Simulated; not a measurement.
# How long does r²SCAN take for CH3Cl2Si?

CH3Cl2Si (SMILES [SiH2+]C(Cl)Cl) has 7 atoms, and is taken here with a charge of +1 and with spin multiplicity 1. A run at the r²SCAN-D4/def2-SVP level (83 basis functions) finished in 1.0 s, on 2 threads of an Intel Xeon Platinum 8488C (Sapphire Rapids). Every run below took under ten seconds.

Neighbour distances: C–Cl 1.80 to 1.81 Å, Si–C 1.91 Å, Si–H 1.46 Å, C–H 1.09 Å. Single points, run with an electronic-structure code. Each one ran with 2 threads of an Intel Xeon Platinum 8488C (Sapphire Rapids).
- r²SCAN-D4 (def2-SVP, 83 functions; no search from other starts): 1.0 s; energy −1248.92250 hartree, HOMO–LUMO gap 2.58 eV
- HF (STO-3G, 35 functions): 0.16 s; energy −1233.64086 hartree

No cost ratio is given, since the runs differ in settings.

The r²SCAN-D4/def2-SVP run was launched with `dft run input.yaml --threads 2 --pin off --max-ram 4350MiB --events-out events.jsonl --progress --plain --runs-dir runs`.

Times are wall-clock times, each measured once on a host shared with other jobs, which makes it rough. The program was a development build of December 2026, and later builds may differ in speed. Unless noted, its times include a search for a lower state from other starts. Results belong to these settings; their convergence is not shown here.
